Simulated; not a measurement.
# Timings for KBH3O3: PBE, CCSD(T) and more

KBH3O3 (SMILES OB(O)O.[K+]) has 8 atoms, and is taken here with a charge of +1 and with spin multiplicity 1. A run at the CCSD(T)/def2-TZVPPD level (244 basis functions) took 40 s, on 4 threads of an Intel Xeon 6975P-C (Granite Rapids).

Neighbour distances: B–O 1.35 to 1.38 Å, O–H 0.96 Å. No bond of normal length joins K and BH3O3, which come within 3.92 Å. Single points, computed with an electronic-structure code. Settings: def2-TZVPPD (244 functions). Each run used 4 threads of an Intel Xeon 6975P-C (Granite Rapids).
- PBE-D4: 1.4 s; energy −851.88155 hartree
- r²SCAN-D4: 2.5 s; energy −852.21801 hartree
- B3LYP-D4: 2.2 s; energy −852.40513 hartree
- PBE0-D4: 2.0 s; energy −851.93614 hartree, HOMO–LUMO gap 7.48 eV
- ωB97M-V: 5.5 s; energy −852.27893 hartree
- CCSD(T) (9 frozen orbitals): 40 s; energy −851.35627 hartree, correlation energy −1.02070 hartree

On like hardware and at like settings, r²SCAN-D4 took about 1.7 times as long as PBE-D4, ωB97M-V about 3.8 times and CCSD(T) about 28 times.

The CCSD(T) run was launched with `dft run in.yaml --threads 4 --pin off --events-out ev --progress --plain --max-ram 9574MiB`.

Each time is the wall time of a single run on a shared host, where other jobs can slow it. The program was a development build of December 2026, and later builds may differ in speed. Unless noted, its times include a search for a lower state from other starts. The results hold for the settings shown, and need not be converged.
